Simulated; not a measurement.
# How long does r²SCAN take for GeSiH4F?

GeSiH4F has 7 atoms, and is taken here as neutral and with spin multiplicity 2. A run at the r²SCAN-D4/def2-SVP level (84 basis functions) finished in 2.1 s, on 1 thread of an Intel Xeon 6975P-C (Granite Rapids).

Neighbour distances: Ge–Si 2.29 Å, Si–F 1.64 Å, Ge–H 1.61 Å, Si–H 1.47 Å. No bond of normal length joins GeSiH2F, H and H, which come within 0.79 Å. Single points, run with an electronic-structure code. Settings: unrestricted. Hardware for each run: 1 thread of an Intel Xeon 6975P-C (Granite Rapids).
- r²SCAN-D4 (def2-SVP, 84 functions; no search from other starts): 2.1 s; energy −2468.18084 hartree
- HF (STO-3G, 36 functions): 0.54 s; energy −2437.56194 hartree

No cost ratio is given, since the runs differ in settings.

The r²SCAN-D4/def2-SVP run was launched with `dft run input.yaml --threads 1 --pin off --max-ram 2610MiB --events-out events.jsonl --progress --plain --runs-dir runs`.

Times are wall-clock times, each measured once on a host shared with other jobs, which makes it rough. The program was a development build of December 2026, and later builds may differ in speed. Unless noted, its times include a search for a lower state from other starts. Results belong to these settings; their convergence is not shown here.
